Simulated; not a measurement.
# What PBE and HSE06 cost for Hg

The system is a crystal of composition Hg. A run at the HSE06 level (6 atoms, 2×2×2 k mesh) took 50 s, on 4 threads of an Intel Xeon at 2.5 GHz (Skylake/Cascade Lake).

Cell: 6 atoms, space group Fmmm, edges of 5.636, 5.578 and 5.359 Å, angles of 90°, 118.4° and 90°, 24.71 Å³ per atom. Single points with forces and stress, computed with an electronic-structure code. Settings: no spin polarisation.
- PBE (plane waves to 420 eV with PAW; 4×4×4 mesh): 6.2 s on 4 threads of an Intel Xeon at 2.5 GHz (Skylake/Cascade Lake); no gap, pressure 3.4 GPa
- r²SCAN (plane waves to 500 eV with PAW; 6×6×6 mesh; also bands on a path and fields on a grid): 31 s on 4 threads of an Arm Neoverse V1; no gap, pressure 2.0 GPa
- HSE06 (plane waves to 420 eV with PAW; 2×2×2 mesh): 50 s on 4 threads of an Intel Xeon at 2.5 GHz (Skylake/Cascade Lake); no gap, pressure 1.3 GPa

No ratio to PBE is drawn for r²SCAN or HSE06, since the runs differ in hardware or settings.

Starting cell: 6 atoms, space group P2_1/c, edges of 6.316, 6.865 and 6.858 Å, angles of 90°, 114.4° and 90°, 45.13 Å³ per atom. Relaxations of cell and atoms, computed with an electronic-structure code. Settings: no spin polarisation.
- PBEsol (plane waves to 420 eV with PAW; 6×4×6 mesh): 26 min on 1 thread of an Arm Neoverse V1; relaxed volume 23.67 Å³/atom, no gap
- r²SCAN (plane waves to 500 eV with PAW; 4×4×4 mesh; also fields on a grid): 11 min on 2 threads of an Arm Neoverse V1; relaxed volume 26.30 Å³/atom, no gap

No cost ratio is given, since the runs differ in hardware and settings.

The HSE06 run was launched with `dft run input.yaml --threads 4 --pin off --max-ram 4608MiB --backend cpu --events-out ev --progress --plain --runs-dir out`.

Times are wall-clock times, each measured once on a shared host, where other jobs can slow it. The times of the program are those of a development build of December 2026. The 2×2×2 mesh is coarse, and a denser one would cost more. The results hold for the settings shown, and need not be converged.
